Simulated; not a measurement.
# What PBE and r²SCAN cost for Na3SnCPO7

The system is a periodic cell of composition Na3SnCPO7. A run at the r²SCAN level (26 atoms, 4×3×3 k mesh) finished in 2.1 min, on 1 thread of an Arm Neoverse V2.

Cell: 26 atoms, space group P2_1/m, edges of 5.496, 7.266 and 9.394 Å, angles of 90°, 96.4° and 90°, 14.34 Å³ per atom. Single points with forces, stress, populations and field gradients, run with an electronic-structure code. Settings: a 4×3×3 k mesh; no spin polarisation. Each one ran with 1 thread of an Arm Neoverse V2.
- PBE (plane waves to 420 eV with PAW): 58 s; gap 2.96 eV, pressure 0.3 GPa, largest force 0.359 eV/Å
- r²SCAN (plane waves to 500 eV with PAW; also fields on a grid): 2.1 min; gap 3.24 eV, pressure −3.3 GPa, largest force 0.829 eV/Å

No cost ratio is given, since the runs differ in settings.

The r²SCAN run was launched with `dft run input.yaml --threads 1 --pin off --max-ram 2560MiB --backend cpu --events-out ev --progress --plain --runs-dir out`.

Times are wall-clock times, each measured once on a host shared with other jobs, which makes it rough. The program was a development build of December 2026, and later builds may differ in speed. Gaps are read on the k mesh, which can miss the band edges. The results hold for the settings shown, and need not be converged.
